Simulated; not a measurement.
# What r²SCAN and HSE06 cost for Zn11S13

The system is a supercell of composition Zn11S13 with a charge of +1 per cell. A run at the HSE06 level (24 atoms, 1×1×1 shifted k mesh) needed 15 s, on one NVIDIA H100 GPU and 4 threads of an AMD EPYC 7R13 (Zen 3). Every run below took under a minute.

Cell: 24 atoms, edges of 7.575, 7.575 and 11.362 Å, angles of 60°, 19.21 Å³ per atom. Single points with forces, populations and analysis of states, run with an electronic-structure code. Settings: a 1×1×1 shifted k mesh; spin-polarised; symmetry off.

| Method | Basis | Gap (eV) | Largest force (eV/Å) | Net moment (μB) | Wall time | Hardware |
| --- | --- | --- | --- | --- | --- | --- |
| r²SCAN | PAW, 500 eV | 0.90 | 0.101 | 1.00 | 45 s | 4 threads, AMD EPYC 7R13 (Zen 3) |
| HSE06 | PAW, 420 eV | – | 0.297 | – | 15 s | 1 × NVIDIA H100 + 4 threads, AMD EPYC 7R13 (Zen 3) |

No cost ratio is given, since the runs differ in hardware and settings. At one k point in this cell, the results of HSE06 may be off.

The HSE06 run was launched with `dft run in.yaml --threads 4 --pin off --max-ram 61750MiB --runs-dir r --events-out ev --progress --plain --backend cuda --devices 0, --max-vram 37GiB`.

Each time is the wall time of a single run on a host shared with other jobs, which makes it rough. Other jobs may have used the GPU too. The program was a development build of December 2026, and later builds may differ in speed. With spin, its times can include a search for a lower state. Gaps lie between the cell's highest filled and lowest empty level on the k mesh. The 1×1×1 mesh is coarse, and a denser one would cost more. The results hold for the settings shown, and need not be converged.
